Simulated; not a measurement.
# How long does r²SCAN take for Be3Te2S?

The system is a crystal of composition Be3Te2S. A run at the r²SCAN level (12 atoms, 4×4×4 k mesh) took 46 s, on 1 thread of an AMD EPYC 7R43 (Zen 3). Every run below took under five minutes.

Cell: 12 atoms, space group Cmc2_1, edges of 6.597, 6.597 and 6.269 Å, angles of 90°, 90° and 59.8°, 19.65 Å³ per atom. Single points, run with an electronic-structure code. Settings: a 4×4×4 k mesh; no spin polarisation. Each one ran with 1 thread of an AMD EPYC 7R43 (Zen 3).
- PBE (plane waves to 420 eV with PAW; started from an earlier run; also analysis of states): 65 s; gap 2.56 eV
- r²SCAN (plane waves to 500 eV with PAW; also forces and stress): 46 s; gap 2.93 eV, pressure −0.2 GPa, largest force 0.022 eV/Å

No cost ratio is given, since the runs differ in settings.

The r²SCAN run was launched with `dft run input.yaml --threads 1 --pin off --max-ram 2560MiB --backend cpu --events-out ev --progress --plain --runs-dir out`.

Times are wall-clock times, each measured once on a host shared with other jobs, which makes it rough. The program was a development build of December 2026, and later builds may differ in speed. Gaps are read on the k mesh, which can miss the band edges. The results hold for the settings shown, and need not be converged.
